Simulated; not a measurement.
# CH6FGa at 2 levels of theory: results, times and hardware

CH6FGa has 9 atoms, and is taken here as neutral and with spin multiplicity 1. A geometry optimisation at the PBE0-D4/def2-SVPD level (129 basis functions) took 16 s, on 4 threads of an Arm Neoverse V1. Every run below took under a minute.

Neighbour distances at the start: Ga–F 1.74 Å, Ga–H 1.56 Å, C–H 1.10 to 1.11 Å. No bond of normal length joins GaH2F and CH4, which come within 2.13 Å. Geometry optimisation, run with an electronic-structure code. Settings: def2-SVPD (129 functions). PBE0-D4 took 16 s on 4 threads of an Arm Neoverse V1. Result: energy −2065.69080 hartree, dipole 2.61 D.

Neighbour distances at the start: Ga–F 1.74 Å, Ga–H 1.57 to 1.58 Å, C–H 1.10 to 1.11 Å. No bond of normal length joins GaH2F and CH4, which come within 2.13 Å. Geometry optimisation, computed with an electronic-structure code. Settings: def2-SVP (90 functions). BLYP-D4 took 11 s on 2 threads of an Arm Neoverse V2. Result: energy −2066.10735 hartree, dipole 2.05 D.

The PBE0-D4/def2-SVPD run was launched with `dft run input.yaml --threads 4 --pin off --max-ram 5120MiB --backend cpu --events-out ev --progress --plain --runs-dir out`.

Each time is the wall time of a single run on a host shared with other jobs, which makes it rough. The program was a development build of December 2026, and later builds may differ in speed. Unless noted, its times include a search for a lower state from other starts. Results belong to these settings; their convergence is not shown here.
